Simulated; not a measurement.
# Timings for Pt6Ag5: LDA, r²SCAN and more

The system is a slab of composition Pt6Ag5. A relaxation of the atoms at the r²SCAN level (11 atoms, 18×18×1 k mesh) finished in 11 min, on 4 threads of an Arm Neoverse N1.

Starting cell: 11 atoms, edges of 2.775, 2.775 and 39.655 Å, angles of 90°, 90° and 60°. Relaxations of the atoms, run with an electronic-structure code. Settings: an 18×18×1 k mesh; no spin polarisation.

| Method | Basis | Gap (eV) | Wall time | Hardware |
| --- | --- | --- | --- | --- |
| LDA | PAW, 420 eV | none | 2.2 min | 4 threads, Arm Neoverse V1 |
| PBEsol | PAW, 420 eV | none | 2.7 min | 4 threads, Arm Neoverse V1 |
| r²SCAN | PAW, 500 eV | none | 11 min | 4 threads, Arm Neoverse N1 |

No ratio to LDA is drawn for r²SCAN, since the runs differ in hardware and settings.

The r²SCAN run was launched with `dft run input.yaml --threads 4 --pin off --max-ram 8192MiB --backend cpu --events-out ev --progress --plain --runs-dir out`.

Times are wall-clock times, each measured once on a host shared with other jobs, which makes it rough. The program was a development build of December 2026, and later builds may differ in speed. The results hold for the settings shown, and need not be converged.
